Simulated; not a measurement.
CH4AlFOSi2 at 11 levels of theory: results, times and hardware

CH4AlFOSi2 has 10 atoms, and is taken here as neutral and with spin multiplicity 1. A run at the CCSD(T)/def2-TZVPP level (275 basis functions) finished in 4.3 min, on 4 threads of an Arm Neoverse V1. Every run below took under five minutes.

Neighbour distances include: Si–Si 2.24 Å, Al–Si 2.42 Å, Si–F 1.60 Å, Si–C 2.00 Å. Single points, computed with an electronic-structure code. Hardware for each run: 4 threads of an Arm Neoverse V1.

Method     Basis                       Energy (hartree)  Correlation energy (hartree)  HOMO–LUMO gap (eV)  Dipole (D)  Wall time  Notes
BLYP-D4    def2-TZVPP (275 functions)  −1037.09515       –                             1.93                –           3.1 s
revPBE-D4  def2-TZVPP (275 functions)  −1036.89126       –                             2.00                –           2.9 s
B97M-V     def2-TZVPP (275 functions)  −1036.84913       –                             2.35                –           11 s
r²SCAN-D4  def2-TZVPP (275 functions)  −1036.92436       –                             2.25                2.43        7.5 s      also forces
HSE06-D4   def2-TZVPP (275 functions)  −1036.49552       –                             2.90                –           4.6 s
LC-ωPBE    def2-TZVPP (275 functions)  −1036.67909       –                             7.86                –           3.5 s
PBE0-D4    def2-TZVPP (275 functions)  −1036.52400       –                             3.64                –           6.0 s
B2PLYP     def2-TZVPP (275 functions)  −1036.60541       –                             –                   –           8.0 s      18 frozen orbitals
MP2        def2-QZVPP (501 functions)  −1035.42970       −1.01742                      –                   –           36 s       18 frozen orbitals
RPA@PBE    def2-TZVPP (275 functions)  −1035.84551       −1.55979                      –                   –           8.5 s      18 frozen orbitals
CCSD(T)    def2-TZVPP (275 functions)  −1035.40377       −1.02552                      –                   –           4.3 min    18 frozen orbitals

With matching settings and hardware, B2PLYP/def2-TZVPP took about 2.6 times as long as BLYP-D4/def2-TZVPP, RPA@PBE/def2-TZVPP about 2.8 times and CCSD(T)/def2-TZVPP about 85 times. No ratio to BLYP-D4/def2-TZVPP is drawn for r²SCAN-D4/def2-TZVPP or MP2/def2-QZVPP, since the runs differ in settings.

The CCSD(T)/def2-TZVPP run was launched with:
    dft run in.yaml --threads 4 --pin off --events-out ev --progress --plain --max-ram 10444MiB

Times are wall-clock times, each measured once on a host shared with other jobs, which makes it rough. The program was a development build of December 2026, and later builds may differ in speed. Unless noted, its times include a search for a lower state from other starts. The results hold for the settings shown, and need not be converged.
